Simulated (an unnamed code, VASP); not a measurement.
# Mg32O31: results and run times by method

The system is a supercell of composition Mg32O31. A run at the HSE06 level (63 atoms, 1×1×1 k mesh) needed 21 s in the unnamed code, on one NVIDIA H100 GPU and 2 threads of an AMD EPYC 7R13 (Zen 3).

Cell: 63 atoms, edges of 8.429 Å, angles of 90°, 9.51 Å³ per atom. Single points with forces, populations and analysis of states, computed with the unnamed code. Settings: no spin polarisation. Each one ran with one NVIDIA H100 GPU and 2 threads of an AMD EPYC 7R13 (Zen 3).
- PBE (plane waves to 420 eV with PAW; 1×1×1 shifted mesh; symmetry off): 4.5 s; gap 3.18 eV, largest force 0.083 eV/Å
- r²SCAN (plane waves to 500 eV with PAW; 1×1×1 shifted mesh; symmetry off): 6.1 s; gap 3.73 eV, largest force 0.018 eV/Å
- HSE06 (plane waves to 420 eV with PAW; 1×1×1 mesh): 21 s; gap 4.00 eV, largest force 0.157 eV/Å

No ratio to PBE is drawn for r²SCAN or HSE06, since the runs differ in settings.

The cell is the same as above. Single points with forces and stress, computed with VASP 6.6.1. Settings: plane waves to 520 eV with PAW (Mg, O); no spin polarisation.
- PBEsol (1×1×1 mesh): gap 2.97 eV, pressure 0.4 GPa, largest force 0.184 eV/Å
- r²SCAN (1×1×1 shifted mesh; symmetry off; also fields on a grid): gap 3.72 eV, pressure −1.7 GPa, largest force 0.039 eV/Å
- HSE06 (1×1×1 mesh; PRECFOCK = Fast; also fields on a grid): gap 4.03 eV, pressure −1.1 GPa, largest force 0.157 eV/Å

From PBEsol to HSE06 the gap goes from 2.97 to 4.03 eV.

The HSE06 (unnamed code) run was launched with `dft run in.yaml --threads 2 --pin off --max-ram 20900MiB --runs-dir r --events-out ev --progress --plain --backend cuda --devices 0, --max-vram 18GiB`.

Times are wall-clock times, each measured once on a shared host, where other jobs can slow it. Other jobs may have used the GPU too. The times of the unnamed code are those of a development build of December 2026. Gaps lie between the cell's highest filled and lowest empty level on the k mesh. The 1×1×1 mesh is coarse, and a denser one would cost more. Results belong to these settings; their convergence is not shown here.
